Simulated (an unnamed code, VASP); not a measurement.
# Zn2SeS: results and run times by method

The system is a crystal of composition Zn2SeS. A run at the G₀W₀@PBE level (4 atoms, 6×6×2 k mesh) took 19 min in VASP, with 1 MPI rank on an AMD EPYC (Zen 5).

Cell: 4 atoms, space group P3m1, edges of 3.903, 3.903 and 6.411 Å, angles of 90°, 90° and 120°, 21.14 Å³ per atom. Single points, run with VASP 6.6.1. Settings: no spin polarisation.

| Method | Basis | k mesh | Gap (eV) | Pressure (GPa) | Largest force (eV/Å) | Wall time | Hardware | Notes |
| --- | --- | --- | --- | --- | --- | --- | --- | --- |
| PBE | PAW (S, Se, Zn), 500 eV | 6×6×2 | 1.53 | 2.3 | 0.037 | 19 s | 1 MPI rank, AMD EPYC (Zen 5) | also forces and stress |
| r²SCAN | PAW (S, Se, Zn), 550 eV | 6×6×2 | 2.09 | 0.0 | 0.013 | 1.9 min | 1 MPI rank, AMD EPYC (Zen 5) | also forces and stress |
| HSE06 | PAW (S, Se, Zn), 400 eV | 6×6×2 | 2.65 | 1.0 | 0.021 | 39 min | 1 MPI rank, AMD EPYC (Zen 5) | also forces and stress |
| G₀W₀@PBE | PAW (S_GW, Se_GW, Zn_GW), 500 eV | 6×6×2 | 2.73 | – | – | 19 min | 1 MPI rank, AMD EPYC (Zen 5) | 155 bands; screening to 80 eV; PRECFOCK = Fast |
| G₀W₀@PBEsol | PAW (S_GW, Se_GW, Zn_GW), 500 eV | 3×3×2 | 2.53 | – | – | 4.6 min | 1 MPI rank, AMD EPYC (Zen 5) | 48 bands; screening to 200 eV; PRECFOCK = Fast |
| G₀W₀@r²SCAN | PAW (S_GW, Se_GW, Zn_GW), 500 eV | 3×3×2 | 2.90 | – | – | 3.0 min | 1 MPI rank, Intel Xeon 6975P-C (Granite Rapids) | 130 bands; screening to 100 eV; PRECFOCK = Fast |

No ratio to PBE is drawn for the higher levels, since the runs differ in hardware or settings. The 2.73 eV of G₀W₀@PBE is a quasiparticle gap; its starting point has 1.52 eV. The times of r²SCAN and HSE06 include a first step with PBE, which took 22 s and 16 s. Of the 3.0 min for G₀W₀@r²SCAN, the GW step itself took 54 s.

The cell is the same as above. Single points, computed with the unnamed code. Settings: no spin polarisation. Each one ran with 2 threads of an Intel Xeon at 2.5 GHz (Skylake/Cascade Lake).

| Method | Basis | k mesh | Gap (eV) | Pressure (GPa) | Largest force (eV/Å) | Notes |
| --- | --- | --- | --- | --- | --- | --- |
| PBE | PAW, 420 eV | 12×12×4 | 1.53 | 2.2 | 0.024 | also forces, stress and bands on a path |
| r²SCAN | PAW, 500 eV | 12×12×4 | 2.09 | 0.0 | 0.001 | also forces, stress and bands on a path |
| PBE0 | PAW, 420 eV | 6×6×4 | 3.31 | 1.1 | 0.017 | also forces, stress, bands on a path and fields on a grid |
| G₀W₀@PBE | PAW, 420 eV | 6×6×2 | 2.66 | – | – | 318 empty bands; screening to 140 eV; contour deformation |

No ratio to PBE is drawn for r²SCAN, PBE0 or G₀W₀@PBE, since the runs differ in settings. The 2.66 eV of G₀W₀@PBE is a quasiparticle gap; its starting point has 1.53 eV.

Starting cell: 8 atoms, space group P3m1, edges of 3.946, 3.946 and 12.959 Å, angles of 90°, 90° and 120°, 21.85 Å³ per atom. Relaxation of cell and atoms, computed with the unnamed code. Settings: plane waves to 500 eV with PAW; a 6×6×2 k mesh; no spin polarisation; r²SCAN on 4 threads of an Arm Neoverse V1. Result: relaxed volume 21.15 Å³/atom, gap 2.06 eV.

Each step of the G₀W₀@PBE (VASP) run was launched with `mpirun -np 1 vasp_std > vasp.out`.

Times are wall-clock times, each measured once on a shared host, where other jobs can slow it. The unnamed code was a development build of December 2026. Gaps are read on the k mesh, which can miss the band edges. The results hold for the settings shown, and need not be converged.
